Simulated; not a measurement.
# Timings for GaBNH4F: r²SCAN, CCSD(T) and more

GaBNH4F has 8 atoms, and is taken here as neutral and with spin multiplicity 1. A run at the CCSD(T)/def2-TZVP level (165 basis functions) needed 39 s, on 2 threads of an Intel Xeon Platinum 8259CL (Cascade Lake). Every run below took under a minute.

Neighbour distances include: Ga–F 2.06 Å, Ga–N 2.19 Å, B–F 1.55 Å, B–N 1.57 Å. Single points, run with an electronic-structure code. Hardware for each run: 2 threads of an Intel Xeon Platinum 8259CL (Cascade Lake).
- PBE0 (def2-TZVPD, 204 functions; also forces): 6.6 s; energy −2106.42270 hartree, HOMO–LUMO gap 5.36 eV, dipole 3.63 D
- CCSD(T) (def2-TZVP, 165 functions; 12 frozen orbitals): 39 s; energy −2105.14921 hartree, correlation energy −0.83513 hartree

No cost ratio is given, since the runs differ in settings.

Another geometry was used too. Neighbour distances include: Ga–F 2.07 Å, Ga–N 2.30 Å, B–F 1.59 Å, B–N 1.56 Å. Single point, computed with an electronic-structure code. Settings: def2-SVP (94 functions); no search from other starts. r²SCAN-D4 took 1.5 s on 2 threads of an Intel Xeon Platinum 8259CL (Cascade Lake). Result: energy −2106.30730 hartree, HOMO–LUMO gap 4.09 eV.

The CCSD(T)/def2-TZVP run was launched with `dft run input.yaml --threads 2 --pin off --max-ram 4350MiB --events-out events.jsonl --progress --plain --runs-dir runs`.

Times are wall-clock times, each measured once on a host shared with other jobs, which makes it rough. The program was a development build of December 2026, and later builds may differ in speed. Unless noted, its times include a search for a lower state from other starts. Results belong to these settings; their convergence is not shown here.
